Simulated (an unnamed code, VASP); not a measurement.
# How long does HSE06 take for Sr32O31?

The system is a supercell of composition Sr32O31 with a charge of −1 per cell. A run at the HSE06 level (63 atoms, 1×1×1 shifted k mesh) finished in 48 s in the unnamed code, on one NVIDIA GB300 GPU and 8 threads of an Arm Neoverse V2.

Cell: 63 atoms, edges of 10.245 Å, angles of 90°, 17.07 Å³ per atom. Single point with forces, populations and analysis of states, run with the unnamed code. Settings: plane waves to 420 eV with PAW; a 1×1×1 shifted k mesh; spin-polarised; symmetry off. HSE06 took 48 s on one NVIDIA GB300 GPU and 8 threads of an Arm Neoverse V2. Result: gap 0.30 eV, largest force 0.045 eV/Å, net moment 1.00 μB.

At one k point in this cell, the results of HSE06 may be off.

The cell is the same as above. Single point with forces, stress and populations, run with VASP 6.6.1. Settings: plane waves to 520 eV with PAW (O, Sr_sv); a 1×1×1 shifted k mesh; spin-polarised; symmetry off; PBEsol. Result: largest force 0.028 eV/Å.

A busy host probably lengthened the run of PBEsol.

The HSE06 run was launched with `dft run in.yaml --threads 8 --pin off --max-ram 118750MiB --runs-dir r --events-out ev --progress --plain --backend cuda --devices 0,`.

Each time is the wall time of a single run on a host shared with other jobs, which makes it rough. Other jobs may have used the GPU too. The unnamed code was a development build of December 2026, and later builds may differ in speed. With spin, its times can include a search for a lower state. Gaps lie between the cell's highest filled and lowest empty level on the k mesh. Results belong to these settings; their convergence is not shown here.
